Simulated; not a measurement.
# What r²SCAN and CCSD(T) cost for C4H9NSi

C4H9NSi (SMILES C#CC[SiH](C)N) has 15 atoms, and is taken here as neutral and with spin multiplicity 1. A run at the CCSD(T)/def2-SVP level (133 basis functions) needed 22 s, on 2 threads of an Intel Xeon Platinum 8259CL (Cascade Lake). Every run below took under a minute.

Neighbour distances include: Si–N 1.74 Å, Si–C 1.88 to 1.91 Å, C–C 1.21 to 1.46 Å, Si–H 1.50 Å. Single points, computed with an electronic-structure code. Hardware for each run: 2 threads of an Intel Xeon Platinum 8259CL (Cascade Lake).

| Method | Basis | Energy (hartree) | Correlation energy (hartree) | Wall time | Notes |
| --- | --- | --- | --- | --- | --- |
| MP2 | def2-TZVPP (323 functions) | −501.16644 | −0.99197 | 13 s | 10 frozen orbitals |
| CCSD(T) | def2-SVP (133 functions) | −500.72511 | −0.89790 | 22 s | 10 frozen orbitals |

No ratio is drawn from the two times, since the runs differ in settings.

Another geometry was used too. Neighbour distances include: Si–N 1.73 Å, Si–C 1.89 to 1.93 Å, C–C 1.20 to 1.44 Å, Si–H 1.47 Å. Single point, computed with an electronic-structure code. Settings: def2-SVP (133 functions); no search from other starts. r²SCAN-D4 took 2.8 s on 2 threads of an Intel Xeon Platinum 8259CL (Cascade Lake). Result: energy −501.65239 hartree, HOMO–LUMO gap 6.59 eV.

The CCSD(T)/def2-SVP run was launched with `dft run input.yaml --threads 2 --pin off --max-ram 5220MiB --events-out events.jsonl --progress --plain --runs-dir runs`.

Each time is the wall time of a single run on a host shared with other jobs, which makes it rough. The times of the program are those of a development build of December 2026. Unless noted, its times include a search for a lower state from other starts. The results hold for the settings shown, and need not be converged.
